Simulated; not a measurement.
# What PBE and CCSD(T) cost for CH3SeSi

CH3SeSi (SMILES [SiH3][C-]=[Se]) has 6 atoms, and is taken here with a charge of −1 and with spin multiplicity 1. A run at the CCSD(T)/def2-TZVPPD level (193 basis functions) finished in 83 s, on 2 threads of an Arm Neoverse V2. Every run below took under five minutes.

Neighbour distances: C–Se 1.80 Å, Si–C 1.86 Å, Si–H 1.51 Å. Single points, run with an electronic-structure code. Settings: def2-TZVPPD (193 functions). Hardware for each run: 2 threads of an Arm Neoverse V2.
- PBE-D4: 3.2 s; energy −2730.37712 hartree
- r²SCAN-D4: 6.0 s; energy −2730.87108 hartree
- B3LYP-D4: 4.3 s; energy −2731.00652 hartree
- PBE0-D4: 3.9 s; energy −2730.47886 hartree, HOMO–LUMO gap 2.28 eV
- ωB97M-V: 15 s; energy −2730.75498 hartree
- CCSD(T) (15 frozen orbitals): 83 s; energy −2728.96823 hartree, correlation energy −0.62006 hartree

With matching settings and hardware, r²SCAN-D4 took about 1.9 times as long as PBE-D4, ωB97M-V about 4.5 times and CCSD(T) about 26 times. The highest filled level lies above zero in at least one run, where the extra charge is then held only by the finite basis.

The CCSD(T) run was launched with `dft run in.yaml --threads 2 --pin off --events-out ev --progress --plain --max-ram 4352MiB`.

Each time is the wall time of a single run on a shared host, where other jobs can slow it. The times of the program are those of a development build of December 2026. Unless noted, its times include a search for a lower state from other starts. Results belong to these settings; their convergence is not shown here.
